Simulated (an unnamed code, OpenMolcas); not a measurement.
# The cost of calculations on C2H8N2

C2H8N2 (SMILES NCCN) has 12 atoms, and is taken here as neutral and with spin multiplicity 3, which need not be its ground state.

Neighbour distances: C–N 1.45 Å, C–C 1.52 Å, N–H 1.01 Å, C–H 1.09 to 1.10 Å. Single points, computed with the unnamed code. Settings: unrestricted. Each one ran with 1 thread of an Arm Neoverse V1.
- HF (3-21G, 52 functions): 5.4 s; energy −187.94662 hartree
- B3LYP (6-31G*, 76 functions): 31 s; energy −190.26893 hartree

No ratio is drawn from the two times, since the runs differ in settings.

Another geometry was used too. Neighbour distances: C–N 1.45 Å, C–C 1.54 Å, N–H 1.01 to 1.02 Å, C–H 1.09 to 1.11 Å. Single point, computed with OpenMolcas 26.06. Settings: ANO-S-VDZ (52 functions); restricted open-shell; CCSD(T) (4 frozen orbitals). Result: energy −189.39552 hartree.

The CCSD(T)/ANO-S-VDZ run was launched with `pymolcas job.inp > job.log`.

Each time is the wall time of a single run on a shared host, where other jobs can slow it. The unnamed code was a development build of December 2026, and later builds may differ in speed. Unless noted, its times include a search for a lower state from other starts. The results hold for the settings shown, and need not be converged.
